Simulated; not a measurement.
How long does r²SCAN take for CHF2LiO2?

CHF2LiO2 has 7 atoms, and is taken here as neutral and with spin multiplicity 1. A run at the r²SCAN-D4/def2-SVP level (84 basis functions) finished in 5.7 s, on 1 thread of an AMD EPYC (Zen 3). Every run below took under ten seconds.

Neighbour distances include: C–F 1.39 Å, C–O 1.25 to 1.43 Å, Li–O 1.68 to 1.96 Å, Li–C 2.17 Å. Single points, computed with an electronic-structure code. Each one ran with 1 thread of an AMD EPYC (Zen 3).

Method     Basis                    Energy (hartree)  Wall time  Notes
r²SCAN-D4  def2-SVP (84 functions)  −395.96828        5.7 s      no search from other starts
HF         STO-3G (31 functions)    −389.15443        0.79 s

No ratio is drawn from the two times, since the runs differ in settings.

The r²SCAN-D4/def2-SVP run was launched with:
    dft run input.yaml --threads 1 --pin off --max-ram 2610MiB --events-out events.jsonl --progress --plain --runs-dir runs

Times are wall-clock times, each measured once on a host shared with other jobs, which makes it rough. The times of the program are those of a development build of December 2026. Unless noted, its times include a search for a lower state from other starts. The results hold for the settings shown, and need not be converged.
